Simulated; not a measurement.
# Cs3PtH5 at 3 levels of theory: results, times and hardware

The system is a crystal of composition Cs3PtH5. A run at the r²SCAN level (18 atoms, 4×4×6 k mesh) took 2.0 min, on 1 thread of an Arm Neoverse V2. Every run below took under five minutes.

Cell: 18 atoms, space group P4/mbm, edges of 8.164, 8.164 and 6.247 Å, angles of 90°, 23.13 Å³ per atom. Single points with forces and stress, computed with an electronic-structure code. Settings: no spin polarisation.

| Method | Basis | k mesh | Gap (eV) | Pressure (GPa) | Largest force (eV/Å) | Wall time | Hardware | Notes |
| --- | --- | --- | --- | --- | --- | --- | --- | --- |
| PBE | PAW, 420 eV | 2×2×4 | 2.13 | 0.7 | 0.152 | 19 s | 1 thread, Arm Neoverse V1 |  |
| PBEsol | PAW, 420 eV | 4×4×6 | 1.97 | −0.6 | 0.073 | 76 s | 1 thread, Arm Neoverse V2 | also populations, fields on a grid and field gradients |
| r²SCAN | PAW, 500 eV | 4×4×6 | 2.44 | −0.1 | 0.014 | 2.0 min | 1 thread, Arm Neoverse V2 | also populations and field gradients |

No ratio to PBE is drawn for r²SCAN, since the runs differ in hardware and settings.

The r²SCAN run was launched with `dft run input.yaml --threads 1 --pin off --max-ram 2560MiB --backend cpu --events-out ev --progress --plain --runs-dir out`.

Times are wall-clock times, each measured once on a host shared with other jobs, which makes it rough. The program was a development build of December 2026, and later builds may differ in speed. Gaps are read on the k mesh, which can miss the band edges. Results belong to these settings; their convergence is not shown here.
